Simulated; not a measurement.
Timings for LiC64: PBE, HSE06 and more

The system is a supercell of composition LiC64. A run at the HSE06 level (65 atoms, 1×1×1 shifted k mesh) needed 38 s, on one NVIDIA H100 GPU and 2 threads of an AMD EPYC 7R13 (Zen 3). Every run below took under a minute.

Cell: 65 atoms, edges of 7.108 Å, angles of 90°, 5.52 Å³ per atom. Single points with forces, populations and analysis of states, computed with an electronic-structure code. Settings: a 1×1×1 shifted k mesh; spin-polarised; symmetry off. Hardware for each run: one NVIDIA H100 GPU and 2 threads of an AMD EPYC 7R13 (Zen 3).

Method  Basis        Gap (eV)  Largest force (eV/Å)  Net moment (μB)  Wall time
LDA     PAW, 420 eV  0.40      0.149                 1.00             4.1 s
PBE     PAW, 420 eV  0.57      0.112                 1.00             2.7 s
r²SCAN  PAW, 500 eV  1.01      0.336                 1.00             5.5 s
HSE06   PAW, 420 eV  –         0.421                 –                38 s

No ratio to PBE is drawn for r²SCAN or HSE06, because of different settings or searches for a lower state. At one k point in this cell, the results of HSE06 may be off.

The HSE06 run was launched with:
    dft run in.yaml --threads 2 --pin off --max-ram 30400MiB --runs-dir r --events-out ev --progress --plain --backend cuda --devices 0, --max-vram 18GiB

Each time is the wall time of a single run on a host shared with other jobs, which makes it rough. Other jobs may have used the GPU too. The program was a development build of December 2026, and later builds may differ in speed. With spin, its times can include a search for a lower state. Gaps lie between the cell's highest filled and lowest empty level on the k mesh. The 1×1×1 mesh is coarse, and a denser one would cost more. The results hold for the settings shown, and need not be converged.
